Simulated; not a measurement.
# Timings for Cs3Bi: PBEsol and r²SCAN

The system is a periodic cell of composition Cs3Bi. A relaxation of cell and atoms at the r²SCAN+rVV10 level (4 atoms, 6×6×6 k mesh) needed 52 s, on 2 threads of an AMD EPYC 7R13 (Zen 3). Every run below took under a minute.

Starting cell: 4 atoms, edges of 6.497 Å, angles of 120.3°, 120.3° and 89.5°, 48.29 Å³ per atom. Relaxation of cell and atoms, computed with an electronic-structure code. Further output: fields on a grid. Settings: plane waves to 500 eV with PAW; a 6×6×6 k mesh; no spin polarisation. r²SCAN+rVV10 took 52 s on 2 threads of an AMD EPYC 7R13 (Zen 3). Result: relaxed volume 48.95 Å³/atom, gap 0.92 eV.

Starting cell: 4 atoms, space group I4/mmm, edges of 7.226 Å, angles of 131.5°, 131.5° and 71°, 51.80 Å³ per atom. Relaxation of cell and atoms, run with an electronic-structure code. Further output: fields on a grid. Settings: plane waves to 420 eV with PAW; a 6×6×6 k mesh; no spin polarisation. PBEsol took 28 s on 2 threads of an AMD EPYC 7R13 (Zen 3). Result: relaxed volume 48.29 Å³/atom, gap 0.40 eV.

The r²SCAN+rVV10 run was launched with `dft run input.yaml --threads 2 --pin off --max-ram 29491MiB --backend cpu --events-out ev --progress --plain --runs-dir out`.

Times are wall-clock times, each measured once on a host shared with other jobs, which makes it rough. The times of the program are those of a development build of December 2026. Gaps are read on the k mesh, which can miss the band edges. The results hold for the settings shown, and need not be converged.
